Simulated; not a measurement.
# NaCl: results and run times by method

The system is a periodic cell of composition NaCl. A relaxation of cell and atoms at the r²SCAN+rVV10 level (8 atoms, 4×4×4 k mesh) needed 34 s, on 2 threads of an AMD EPYC 7R13 (Zen 3). Every run below took under a minute.

Starting cell: 8 atoms, edges of 5.602 Å, angles of 90°, 21.97 Å³ per atom. Relaxation of cell and atoms, computed with an electronic-structure code. Further output: fields on a grid. Settings: plane waves to 500 eV with PAW; a 4×4×4 k mesh; no spin polarisation. r²SCAN+rVV10 took 34 s on 2 threads of an AMD EPYC 7R13 (Zen 3). Result: relaxed volume 21.57 Å³/atom, gap 5.98 eV.

Starting cell: 8 atoms, space group P2_13, edges of 5.588 Å, angles of 90°, 21.81 Å³ per atom. Relaxation of cell and atoms, run with an electronic-structure code. Further output: fields on a grid. Settings: plane waves to 420 eV with PAW; a 4×4×4 k mesh; no spin polarisation. PBEsol took 20 s on 2 threads of an AMD EPYC 7R13 (Zen 3). Result: relaxed volume 21.97 Å³/atom, gap 5.01 eV.

The r²SCAN+rVV10 run was launched with `dft run input.yaml --threads 2 --pin off --max-ram 29491MiB --backend cpu --events-out ev --progress --plain --runs-dir out`.

Times are wall-clock times, each measured once on a shared host, where other jobs can slow it. The program was a development build of December 2026, and later builds may differ in speed. Gaps are read on the k mesh, which can miss the band edges. Results belong to these settings; their convergence is not shown here.
